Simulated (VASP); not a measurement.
# EuNiO3 at 3 levels of theory: results, times and hardware

The system is a crystal of composition EuNiO3. A run at the r²SCAN level (5 atoms, 6×6×6 k mesh) finished in 11 min in VASP, with 1 MPI rank on an Intel Xeon.

Cell: 5 atoms, space group Pm-3m, edges of 3.792 Å, angles of 90°, 10.91 Å³ per atom. Single points with populations, run with VASP 6.6.1. Settings: a 6×6×6 k mesh; spin-polarised. Each run used 1 MPI rank on an Intel Xeon.

| Method | Basis | Gap (eV) | Pressure (GPa) | Net moment (μB) | Wall time |
| --- | --- | --- | --- | --- | --- |
| LDA | PAW (Eu, Ni, O), 600 eV | none | −14.3 | 6.08 | 1.9 min |
| PBEsol | PAW (Eu, Ni, O), 600 eV | none | −8.0 | 6.09 | 2.2 min |
| r²SCAN | PAW (Eu, Ni, O), 800 eV | none | −6.4 | 6.17 | 11 min |

No ratio to LDA is drawn for r²SCAN, since the runs differ in settings. The time of r²SCAN includes a first step with PBE, which took 3.8 min.

Each step of the r²SCAN run was launched with `mpirun -np 1 vasp_std > vasp.out`.

Times are wall-clock times, each measured once on a host shared with other jobs, which makes it rough. Results belong to these settings; their convergence is not shown here.
